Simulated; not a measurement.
# The cost of calculations on Ca32O33

The system is a supercell of composition Ca32O33 with a charge of −2 per cell. A run at the HSE06 level (65 atoms, 1×1×1 shifted k mesh) needed 22 s, on one NVIDIA GB300 GPU and 8 threads of an Arm Neoverse V2.

Cell: 65 atoms, edges of 9.535 Å, angles of 90°, 13.34 Å³ per atom. Single points with forces, populations and analysis of states, computed with an electronic-structure code. Settings: a 1×1×1 shifted k mesh; no spin polarisation; symmetry off.
- LDA (plane waves to 420 eV with PAW): 14 s on one NVIDIA H100 GPU and 2 threads of an AMD EPYC 7R13 (Zen 3); gap 2.83 eV, largest force 0.063 eV/Å
- PBE (plane waves to 420 eV with PAW): 11 s on one NVIDIA H100 GPU and 2 threads of an AMD EPYC 7R13 (Zen 3); gap 2.96 eV, largest force 0.057 eV/Å
- r²SCAN (plane waves to 500 eV with PAW): 15 s on one NVIDIA H100 GPU and 2 threads of an AMD EPYC 7R13 (Zen 3); gap 3.37 eV, largest force 0.042 eV/Å
- HSE06 (plane waves to 420 eV with PAW): 22 s on one NVIDIA GB300 GPU and 8 threads of an Arm Neoverse V2; gap 4.44 eV, largest force 0.140 eV/Å
- PBE0 (plane waves to 420 eV with PAW): 48 s on one NVIDIA H100 GPU and 2 threads of an AMD EPYC 7R13 (Zen 3); gap 5.19 eV, largest force 0.138 eV/Å

No ratio to PBE is drawn for r²SCAN, HSE06 or PBE0, because of different hardware or settings or a GPU on a shared host. The gap is 1.48 eV wider with HSE06 than with PBE.

The HSE06 run was launched with `dft run in.yaml --threads 8 --pin off --max-ram 118750MiB --runs-dir r --events-out ev --progress --plain --backend cuda --devices 0,`.

Each time is the wall time of a single run on a host shared with other jobs, which makes it rough. Other jobs may have used the GPU too. The times of the program are those of a development build of December 2026. Gaps lie between the cell's highest filled and lowest empty level on the k mesh. The results hold for the settings shown, and need not be converged.
